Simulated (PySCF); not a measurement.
# How long does PBE0 take for C5H15GeN?

C5H15GeN (SMILES CCCCC[NH][GeH3]) has 22 atoms, and is taken here as neutral and with spin multiplicity 1. An NMR calculation at the PBE0/pcSseg-1 level (218 basis functions) needed 36 s in PySCF, on 1 thread of an Arm Neoverse V1. Every run below took under a minute.

Neighbour distances include: Ge–N 1.83 Å, C–N 1.45 Å, C–C 1.52 Å, Ge–H 1.54 to 1.55 Å. NMR calculations, run with PySCF 2.14.0 (with in-house routines). Settings: pcSseg-1 (218 functions); density fitting. Each run used 1 thread of an Arm Neoverse V1.
- PBE0 (continuum solvent, water): 36 s; mean C shielding 151.6 ppm, mean H shielding 29.33 ppm, HOMO–LUMO gap 7.50 eV
- ωB97X-D: 49 s; mean C shielding 151.7 ppm, mean H shielding 29.53 ppm, HOMO–LUMO gap 11.05 eV

No cost ratio is given, since the runs differ in settings.

Each time is the wall time of a single run on a shared host, where other jobs can slow it. Results belong to these settings; their convergence is not shown here.
